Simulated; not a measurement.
# What PBE and CCSD(T) cost for CH3MgO

CH3MgO has 6 atoms, and is taken here with a charge of −1 and with spin multiplicity 1. A run at the CCSD(T)/def2-TZVPPD level (163 basis functions) took 31 s, on 2 threads of an Arm Neoverse V2. Every run below took under a minute.

Neighbour distances: Mg–C 2.23 Å, C–O 1.46 Å, O–H 0.96 Å, C–H 1.11 Å. Single points, run with an electronic-structure code. Settings: def2-TZVPPD (163 functions). Hardware for each run: 2 threads of an Arm Neoverse V2.

| Method | Energy (hartree) | Correlation energy (hartree) | HOMO–LUMO gap (eV) | Wall time | Notes |
| --- | --- | --- | --- | --- | --- |
| PBE-D4 | −314.97634 | – | – | 1.7 s |  |
| r²SCAN-D4 | −315.13479 | – | – | 2.5 s |  |
| B3LYP-D4 | −315.26385 | – | – | 1.9 s |  |
| PBE0-D4 | −314.99579 | – | 2.34 | 1.6 s |  |
| ωB97M-V | −315.16804 | – | – | 6.5 s |  |
| CCSD(T) | −314.75751 | −0.67922 | – | 31 s | 3 frozen orbitals |

With matching settings and hardware, r²SCAN-D4 took about 1.5 times as long as PBE-D4, ωB97M-V about 3.8 times and CCSD(T) about 18 times. The highest filled level lies above zero in at least one run, where the extra charge is then held only by the finite basis.

The CCSD(T) run was launched with `dft run in.yaml --threads 2 --pin off --events-out ev --progress --plain --max-ram 4352MiB`.

Each time is the wall time of a single run on a host shared with other jobs, which makes it rough. The program was a development build of December 2026, and later builds may differ in speed. Unless noted, its times include a search for a lower state from other starts. Results belong to these settings; their convergence is not shown here.
